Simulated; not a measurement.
# Tl3H3: results and run times by method

Tl3H3 has 6 atoms, and is taken here as neutral and with spin multiplicity 1. A run at the CCSD(T)/def2-TZVPP level (192 basis functions) took 2.8 min, on 4 threads of an Arm Neoverse N1, building on an earlier run. Every run below took under five minutes.

Neighbour distances: Tl–Tl 3.41 to 3.49 Å, Tl–H 2.09 Å. No bond of normal length joins Tl3H, H and H, which come within 2.22 Å. Single points, run with an electronic-structure code. Settings: no search from other starts; core potential; started from an earlier run. Each one ran with 4 threads of an Arm Neoverse N1.

| Method | Basis | Energy (hartree) | Correlation energy (hartree) | HOMO–LUMO gap (eV) | Dipole (D) | Wall time | Notes |
| --- | --- | --- | --- | --- | --- | --- | --- |
| PBE-D4 | def2-TZVP (168 functions) | −519.47927 | – | 1.92 | – | 2.7 s |  |
| revPBE-D4 | def2-TZVP (168 functions) | −519.63843 | – | 1.99 | – | 2.7 s |  |
| B97M-V | def2-TZVP (168 functions) | −519.36819 | – | 1.96 | – | 12 s |  |
| r²SCAN-D4 | def2-TZVP (168 functions) | −519.60661 | – | 2.32 | – | 6.5 s |  |
| HF | def2-TZVP (168 functions) | −516.26488 | – | 7.38 | 1.13 | 4.1 s | also forces |
| BHLYP-D4 | def2-TZVP (168 functions) | −518.99212 | – | 4.70 | – | 4.2 s |  |
| HSE06-D4 | def2-TZVP (168 functions) | −519.36016 | – | 2.62 | – | 3.9 s |  |
| PBE0-D4 | def2-TZVP (168 functions) | −519.36278 | – | 3.34 | – | 3.9 s |  |
| MP2 | def2-TZVP (168 functions) | −517.41925 | −1.15436 | – | – | 3.7 s | 12 frozen orbitals |
| RPA@PBE | def2-TZVP (168 functions) | −517.69276 | −1.48988 | – | – | 7.5 s | 12 frozen orbitals |
| CCSD(T) | def2-TZVPP (192 functions) | −517.39123 | −1.12574 | – | – | 2.8 min | 12 frozen orbitals |

No ratio to PBE-D4/def2-TZVP is drawn for the higher levels, because of different settings or a start from an earlier run.

The CCSD(T)/def2-TZVPP run was launched with `dft run in.yaml --threads 4 --pin off --events-out ev --progress --plain --max-ram 3916MiB`.

Each time is the wall time of a single run on a host shared with other jobs, which makes it rough. The program was a development build of December 2026, and later builds may differ in speed. The results hold for the settings shown, and need not be converged.
